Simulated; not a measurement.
# BSi2H4F: results and run times by method

BSi2H4F (SMILES FB1[SiH2][SiH2]1) has 8 atoms, and is taken here as neutral and with spin multiplicity 1. A run at the CCSD(T)/def2-TZVPP level (202 basis functions) took 76 s, on 2 threads of an Arm Neoverse V1. Every run below took under five minutes.

Neighbour distances: Si–Si 2.43 Å, B–Si 1.97 Å, B–F 1.32 Å, Si–H 1.48 to 1.49 Å. Single points, run with an electronic-structure code. Each run used 2 threads of an Arm Neoverse V1.

| Method | Basis | Energy (hartree) | Correlation energy (hartree) | HOMO–LUMO gap (eV) | Dipole (D) | Wall time | Notes |
| --- | --- | --- | --- | --- | --- | --- | --- |
| LDA | def2-TZVPP (202 functions) | −702.86832 | – | 2.67 | – | 1.6 s |  |
| BLYP-D4 | def2-TZVPP (202 functions) | −706.10820 | – | 2.83 | – | 2.6 s |  |
| B97M-V | def2-TZVPP (202 functions) | −705.95612 | – | 3.15 | – | 12 s |  |
| r²SCAN-D4 | def2-TZVPP (202 functions) | −706.01324 | – | 3.10 | 0.87 | 7.0 s | also forces |
| BHLYP-D4 | def2-TZVPP (202 functions) | −706.07636 | – | 6.62 | – | 4.1 s |  |
| HSE06-D4 | def2-TZVPP (202 functions) | −705.73284 | – | 3.96 | – | 4.3 s |  |
| PBE0-D4 | def2-TZVPP (202 functions) | −705.75226 | – | 4.73 | – | 3.7 s |  |
| PBE-QIDH | def2-TZVPP (202 functions) | −705.55255 | – | – | – | 8.0 s | 12 frozen orbitals |
| MP2 | def2-QZVPP (374 functions) | −705.00482 | −0.63428 | – | – | 22 s | 12 frozen orbitals |
| RPA@PBE | def2-TZVPP (202 functions) | −705.30933 | −1.02074 | – | – | 6.5 s | 12 frozen orbitals |
| CCSD(T) | def2-TZVPP (202 functions) | −705.00315 | −0.65541 | – | – | 76 s | 12 frozen orbitals |

With matching settings and hardware, PBE-QIDH/def2-TZVPP took about 5.2 times as long as LDA/def2-TZVPP, RPA@PBE/def2-TZVPP about 4.2 times and CCSD(T)/def2-TZVPP about 49 times. No ratio to LDA/def2-TZVPP is drawn for r²SCAN-D4/def2-TZVPP or MP2/def2-QZVPP, since the runs differ in settings.

The CCSD(T)/def2-TZVPP run was launched with `dft run in.yaml --threads 2 --pin off --events-out ev --progress --plain --max-ram 4352MiB`.

Times are wall-clock times, each measured once on a host shared with other jobs, which makes it rough. The program was a development build of December 2026, and later builds may differ in speed. Unless noted, its times include a search for a lower state from other starts. Results belong to these settings; their convergence is not shown here.
